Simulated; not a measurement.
# How long does r²SCAN take for CH8OSiSn?

CH8OSiSn has 12 atoms, and is taken here as neutral and with spin multiplicity 1. A run at the r²SCAN-D4/def2-SVP level (112 basis functions) finished in 1.0 s, on 2 threads of an Intel Xeon Gold 6455B (Sapphire Rapids). Every run below took under ten seconds.

Neighbour distances include: Sn–O 2.02 Å, Si–C 1.89 Å, Sn–H 1.93 Å, Si–H 1.46 to 1.49 Å. No bond of normal length joins CH6Si and SnH2O, which come within 2.87 Å. Single points, run with an electronic-structure code. Each run used 2 threads of an Intel Xeon Gold 6455B (Sapphire Rapids).
- r²SCAN-D4 (def2-SVP, 112 functions; no search from other starts; core potential): 1.0 s; energy −621.72095 hartree, HOMO–LUMO gap 3.04 eV
- HF (STO-3G, 54 functions): 0.36 s; energy −6364.72804 hartree

No cost ratio is given, since the runs differ in settings.

The r²SCAN-D4/def2-SVP run was launched with `dft run input.yaml --threads 2 --pin off --max-ram 4350MiB --events-out events.jsonl --progress --plain --runs-dir runs`.

Times are wall-clock times, each measured once on a shared host, where other jobs can slow it. The times of the program are those of a development build of December 2026. Unless noted, its times include a search for a lower state from other starts. Results belong to these settings; their convergence is not shown here.
